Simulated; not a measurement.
# The cost of calculations on CH3NaSi2

CH3NaSi2 has 7 atoms, and is taken here as neutral and with spin multiplicity 1. A run at the CCSD(T)/def2-TZVPP level (189 basis functions) finished in 56 s, on 2 threads of an Arm Neoverse V1. Every run below took under a minute.

Neighbour distances include: Na–Si 2.94 to 3.24 Å, Si–C 1.69 to 1.74 Å, Na–C 2.34 Å, Si–H 1.49 to 1.59 Å. Single points, computed with an electronic-structure code. Settings: def2-TZVPP (189 functions). Each run used 2 threads of an Arm Neoverse V1.

| Method | Energy (hartree) | Correlation energy (hartree) | HOMO–LUMO gap (eV) | Wall time | Notes |
| --- | --- | --- | --- | --- | --- |
| PBE-D4 | −780.67250 | – | – | 2.6 s |  |
| r²SCAN-D4 | −781.02566 | – | – | 6.0 s |  |
| B3LYP-D4 | −781.19923 | – | – | 3.7 s |  |
| PBE0-D4 | −780.73729 | – | 3.53 | 3.6 s |  |
| ωB97M-V | −781.05223 | – | – | 13 s |  |
| CCSD(T) | −779.89622 | −0.63657 | – | 56 s | 12 frozen orbitals |

On like hardware and at like settings, r²SCAN-D4 took about 2.3 times as long as PBE-D4, ωB97M-V about 5.0 times and CCSD(T) about 21 times.

The CCSD(T) run was launched with `dft run in.yaml --threads 2 --pin off --events-out ev --progress --plain --max-ram 4352MiB`.

Each time is the wall time of a single run on a shared host, where other jobs can slow it. The program was a development build of December 2026, and later builds may differ in speed. Unless noted, its times include a search for a lower state from other starts. The results hold for the settings shown, and need not be converged.
